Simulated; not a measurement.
# Cu3Si: results and run times by method

The system is a crystal of composition Cu3Si. A relaxation of cell and atoms at the r²SCAN level (4 atoms, 12×12×12 k mesh) finished in 46 s, on 1 thread of a virtual AMD Turin (Zen 5). Every run below took under a minute.

Starting cell: 4 atoms, space group Pm-3m, edges of 3.595 Å, angles of 90°, 11.61 Å³ per atom. Relaxation of cell and atoms, computed with an electronic-structure code. Settings: plane waves to 500 eV with PAW; a 12×12×12 k mesh; no spin polarisation. r²SCAN took 46 s on 1 thread of a virtual AMD Turin (Zen 5). Result: relaxed volume 11.63 Å³/atom, no gap.

Starting cell: 4 atoms, space group Pm-3m, edges of 3.585 Å, angles of 90°, 11.52 Å³ per atom. Relaxation of cell and atoms, computed with an electronic-structure code. Settings: plane waves to 420 eV with PAW; a 12×12×12 k mesh; no spin polarisation. PBEsol took 37 s on 1 thread of an Intel Xeon Platinum 8259CL (Cascade Lake). Result: relaxed volume 11.55 Å³/atom, no gap.

The r²SCAN run was launched with `dft run input.yaml --threads 1 --pin off --max-ram 2560MiB --backend cpu --events-out ev --progress --plain --runs-dir out`.

Each time is the wall time of a single run on a host shared with other jobs, which makes it rough. The program was a development build of December 2026, and later builds may differ in speed. Results belong to these settings; their convergence is not shown here.
